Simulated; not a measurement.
# The cost of calculations on RbPH2O4

The system is a crystal of composition RbPH2O4. A run at the r²SCAN level (16 atoms, 4×4×4 k mesh) finished in 40 s, on 1 thread of an Arm Neoverse V1. Every run below took under a minute.

Cell: 16 atoms, space group I-42d, edges of 6.565 Å, angles of 108.9°, 108.9° and 110.5°, 13.61 Å³ per atom. Single points with forces, stress, populations and field gradients, run with an electronic-structure code. Settings: a 4×4×4 k mesh; no spin polarisation. Hardware for each run: 1 thread of an Arm Neoverse V1.

| Method | Basis | Gap (eV) | Pressure (GPa) | Largest force (eV/Å) | Wall time |
| --- | --- | --- | --- | --- | --- |
| PBE | PAW, 420 eV | 5.41 | 0.7 | 0.185 | 22 s |
| r²SCAN | PAW, 500 eV | 5.97 | −2.9 | 0.397 | 40 s |

No ratio is drawn from the two times, since the runs differ in settings.

The r²SCAN run was launched with `dft run input.yaml --threads 1 --pin off --max-ram 2560MiB --backend cpu --events-out ev --progress --plain --runs-dir out`.

Times are wall-clock times, each measured once on a host shared with other jobs, which makes it rough. The times of the program are those of a development build of December 2026. Gaps are read on the k mesh, which can miss the band edges. The results hold for the settings shown, and need not be converged.
